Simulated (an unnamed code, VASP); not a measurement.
# ZnSe: results and run times by method

The system is a crystal of composition ZnSe. A run at the HSE06 level (2 atoms, 4×4×4 k mesh) took 17 min in VASP, with 1 MPI rank on an Intel Xeon Platinum 8259CL (Cascade Lake).

Cell: 2 atoms, space group Fm-3m, edges of 3.760 Å, angles of 60°, 18.79 Å³ per atom. Single points, run with VASP 6.6.1. Settings: plane waves to 520 eV with PAW (Se, Zn); no spin polarisation.

| Method | k mesh | Gap (eV) | Pressure (GPa) | Wall time | Hardware | Notes |
| --- | --- | --- | --- | --- | --- | --- |
| PBE | 6×6×6 shifted | none | 2.3 | 8.3 min | 1 MPI rank, AMD EPYC 7R13 (Zen 3) | symmetry off |
| r²SCAN | 6×6×6 | none | 0.3 | 38 s | 1 MPI rank, Intel Xeon Platinum 8488C (Sapphire Rapids) |  |
| HSE06 | 4×4×4 | none | 1.5 | 17 min | 1 MPI rank, Intel Xeon Platinum 8259CL (Cascade Lake) | also fields on a grid |

No ratio to PBE is drawn for r²SCAN or HSE06, since the runs differ in hardware and settings. The times of r²SCAN and HSE06 include a first step with PBE, which took 8.0 s and 5.9 s.

Starting cell: 2 atoms, space group Fm-3m, edges of 3.795 Å, angles of 60°, 19.33 Å³ per atom. Relaxation of cell and atoms, computed with the unnamed code. Settings: plane waves to 500 eV with PAW; an 8×8×8 k mesh; no spin polarisation; r²SCAN. Result: relaxed volume 18.79 Å³/atom, no gap.

Each step of the HSE06 run was launched with `mpirun -np 1 vasp_std > vasp.out`.

Times are wall-clock times, each measured once on a host shared with other jobs, which makes it rough. The unnamed code was a development build of December 2026. The 4×4×4 mesh is coarse, and a denser one would cost more. Results belong to these settings; their convergence is not shown here.
